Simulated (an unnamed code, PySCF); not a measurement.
Timings for C4H9OP: CCSD(T) and more

C4H9OP (SMILES CC1C[PH](=O)C1) has 15 atoms, and is taken here as neutral and with spin multiplicity 1. A run at the CCSD(T)/def2-SVP level (133 basis functions) took 17 s in the unnamed code, on 4 threads of an Arm Neoverse V1.

Neighbour distances include: P–O 1.46 Å, C–P 1.84 Å, C–C 1.52 to 1.55 Å, P–H 1.39 Å. NMR calculations, run with PySCF 2.14.0 (with in-house routines). Settings: density fitting. Each run used 1 thread of an Intel Xeon at 2.6 GHz.

Method  Basis                     Mean C shielding (ppm)  Mean H shielding (ppm)  HOMO–LUMO gap (eV)  Notes
LDA     cc-pVDZ (133 functions)   161.0                   28.76                   6.28                also field gradients
PBE0    pcSseg-1 (154 functions)  152.6                   29.27                   8.55                also field gradients and fields on a grid
ωB97X   pcSseg-1 (154 functions)  156.3                   29.43                   13.02

No ratio to LDA/cc-pVDZ is drawn for PBE0/pcSseg-1 or ωB97X/pcSseg-1, since the runs differ in settings.

Another geometry was used too. Neighbour distances include: P–O 1.50 Å, C–P 1.85 Å, C–C 1.53 to 1.56 Å, P–H 1.43 Å. Single points, run with the unnamed code. Hardware for each run: 4 threads of an Arm Neoverse V1.

Method   Basis                       Energy (hartree)  Correlation energy (hartree)  Wall time  Notes
MP2      def2-TZVPP (323 functions)  −573.50808        −1.08404                      6.6 s      10 frozen orbitals
CCSD(T)  def2-SVP (133 functions)    −572.98193        −0.96460                      17 s       10 frozen orbitals

No ratio is drawn from the two times, since the runs differ in settings.

Neighbour distances include: P–O 1.46 Å, C–P 1.84 Å, C–C 1.52 to 1.55 Å, P–H 1.39 Å. Single point, computed with the unnamed code. Settings: def2-SVP (133 functions); no search from other starts. r²SCAN-D4 took 1.7 s on 4 threads of an Arm Neoverse V1. Result: energy −573.97253 hartree.

The CCSD(T)/def2-SVP run was launched with:
    dft run input.yaml --threads 4 --pin off --max-ram 7830MiB --events-out events.jsonl --progress --plain --runs-dir runs

Each time is the wall time of a single run on a host shared with other jobs, which makes it rough. The times of the unnamed code are those of a development build of December 2026. Unless noted, its times include a search for a lower state from other starts. Results belong to these settings; their convergence is not shown here.
